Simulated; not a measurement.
# Timings for CHLiSe: PBE0 and CCSD(T)

CHLiSe (SMILES [Li-]1[CH]=[Se+]1) has 4 atoms, and is taken here as neutral and with spin multiplicity 3, which need not be its ground state. A run at the CCSD(T)/def2-TZVPP level (112 basis functions) finished in 60 s, on 1 thread of an Arm Neoverse V1.

Neighbour distances: C–Se 1.81 Å, Li–Se 2.35 Å, Li–C 2.05 Å, C–H 1.10 Å. Single point, computed with an electronic-structure code. Settings: def2-TZVPP (112 functions); unrestricted. CCSD(T) (10 frozen orbitals) took 60 s on 1 thread of an Arm Neoverse V1. Result: energy −2446.18281 hartree, correlation energy −0.47399 hartree.

Another geometry was used too. Neighbour distances: C–Se 1.81 Å, Li–Se 2.36 Å, Li–C 1.92 Å, C–H 1.11 Å. Single point, run with an electronic-structure code. Settings: def2-TZVPD (120 functions); unrestricted. PBE0 took 5.7 s on 1 thread of an Arm Neoverse V1. Result: energy −2447.36392 hartree.

The CCSD(T)/def2-TZVPP run was launched with `dft run input.yaml --threads 1 --pin off --max-ram 2610MiB --events-out events.jsonl --progress --plain --runs-dir runs`.

Each time is the wall time of a single run on a shared host, where other jobs can slow it. The program was a development build of December 2026, and later builds may differ in speed. Unless noted, its times include a search for a lower state from other starts. Results belong to these settings; their convergence is not shown here.
